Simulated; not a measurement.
How long does CCSD(T) take for C2H2OSe?

C2H2OSe has 6 atoms, and is taken here as neutral and with spin multiplicity 1. A run at the CCSD(T)/def2-TZVPP level (169 basis functions) needed 21 s, on 2 threads of an Intel Xeon 6975P-C (Granite Rapids). Every run below took under a minute.

Neighbour distances: Se–O 1.63 Å, C–Se 1.73 Å, C–C 1.30 Å, C–H 1.09 Å. Single points, computed with an electronic-structure code. Settings: def2-TZVPP (169 functions). Each one ran with 2 threads of an Intel Xeon 6975P-C (Granite Rapids).

Method     Energy (hartree)  Correlation energy (hartree)  HOMO–LUMO gap (eV)  Wall time  Notes
PBE-D4     −2553.61310       –                             –                   1.4 s
r²SCAN-D4  −2554.04408       –                             –                   2.1 s
B3LYP-D4   −2554.17654       –                             –                   1.8 s
PBE0-D4    −2553.67362       –                             4.69                1.4 s
ωB97M-V    −2553.93850       –                             –                   4.5 s
CCSD(T)    −2552.39881       −0.88165                      –                   21 s       12 frozen orbitals

With matching settings and hardware, r²SCAN-D4 took about 1.5 times as long as PBE-D4, ωB97M-V about 3.2 times and CCSD(T) about 15 times.

The CCSD(T) run was launched with:
    dft run in.yaml --threads 2 --pin off --events-out ev --progress --plain --max-ram 4352MiB

Times are wall-clock times, each measured once on a host shared with other jobs, which makes it rough. The program was a development build of December 2026, and later builds may differ in speed. Unless noted, its times include a search for a lower state from other starts. Results belong to these settings; their convergence is not shown here.
